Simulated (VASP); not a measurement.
# Timings for MoH: PBE and r²SCAN

The system is a crystal of composition MoH. A run at the r²SCAN+SOC level (2 atoms, 9×9×9 k mesh) finished in 9.0 min in VASP, with 1 MPI rank on an Intel Xeon Platinum 8488C (Sapphire Rapids). Every run below took under ten minutes.

Starting cell: 2 atoms, space group Fm-3m, edges of 2.798 Å, angles of 60°, 7.74 Å³ per atom. Relaxation of cell and atoms, run with VASP 6.6.1. Settings: plane waves to 500 eV with PAW (H, Mo_sv); an 8×8×8 k mesh; no spin polarisation. PBE took 12 s with 1 MPI rank on an AMD EPYC 7R13 (Zen 3). Result: relaxed volume 8.82 Å³/atom, no gap.

Another cell: 2 atoms, space group Fm-3m, edges of 3.177 Å, angles of 60°, 11.34 Å³ per atom. Single point with populations and fields on a grid, run with VASP 6.6.1. Settings: plane waves to 550 eV with PAW (H, Mo_sv); a 9×9×9 k mesh; noncollinear spin. r²SCAN+SOC took 9.0 min with 1 MPI rank on an Intel Xeon Platinum 8488C (Sapphire Rapids). Result: pressure −39.4 GPa.

The time of r²SCAN+SOC includes a first step with PBE, which took 94 s.

Each step of the r²SCAN+SOC run was launched with `mpirun -np 1 vasp_ncl > vasp.out`.

Times are wall-clock times, each measured once on a shared host, where other jobs can slow it. The results hold for the settings shown, and need not be converged.
